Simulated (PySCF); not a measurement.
# How long does PBE0 take for CH3BF3N2?

CH3BF3N2 (SMILES N.N#C[B-](F)(F)F) has 10 atoms, and is taken here with a charge of −1 and with spin multiplicity 1. An NMR calculation at the PBE0/pcSseg-1 level (134 basis functions) needed 18 s in PySCF, on 1 thread of an Arm Neoverse V2.

Neighbour distances: B–F 1.41 to 1.42 Å, C–N 1.16 Å, B–C 1.59 Å, N–H 1.01 Å. No bond of normal length joins CBF3N and NH3, which come within 2.11 Å. NMR calculations, computed with PySCF 2.14.0 (with in-house routines). Settings: density fitting. Hardware for each run: 1 thread of an Arm Neoverse V2.
- KT2 (aug-pcSseg-1, 209 functions; continuum solvent, water): 25 s; mean C shielding 56.1 ppm, mean H shielding 30.48 ppm, HOMO–LUMO gap 5.64 eV
- PBE0 (pcSseg-1, 134 functions; also field gradients): 18 s; mean C shielding 45.1 ppm, mean H shielding 30.98 ppm, HOMO–LUMO gap 8.57 eV

No ratio is drawn from the two times, since the runs differ in settings.

Each time is the wall time of a single run on a shared host, where other jobs can slow it. The results hold for the settings shown, and need not be converged.
